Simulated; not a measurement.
# The cost of calculations on GaAlSiH3OCl

GaAlSiH3OCl has 8 atoms, and is taken here as neutral and with spin multiplicity 1. A run at the r²SCAN-D4/def2-SVP level (115 basis functions) needed 5.1 s, on 2 threads of an AMD EPYC 7R43 (Zen 3). Every run below took under ten seconds.

Neighbour distances include: Ga–Cl 2.49 Å, Ga–Si 2.83 Å, Al–Cl 2.18 Å, Si–O 1.63 Å. Single points, run with an electronic-structure code. Each run used 2 threads of an AMD EPYC 7R43 (Zen 3).

| Method | Basis | Energy (hartree) | HOMO–LUMO gap (eV) | Wall time | Notes |
| --- | --- | --- | --- | --- | --- |
| r²SCAN-D4 | def2-SVP (115 functions) | −2993.37157 | 2.43 | 5.1 s | no search from other starts |
| HF | STO-3G (53 functions) | −2955.73226 | – | 4.5 s |  |

No cost ratio is given, since the runs differ in settings.

The r²SCAN-D4/def2-SVP run was launched with `dft run input.yaml --threads 2 --pin off --max-ram 4350MiB --events-out events.jsonl --progress --plain --runs-dir runs`.

Each time is the wall time of a single run on a shared host, where other jobs can slow it. The program was a development build of December 2026, and later builds may differ in speed. Unless noted, its times include a search for a lower state from other starts. The results hold for the settings shown, and need not be converged.
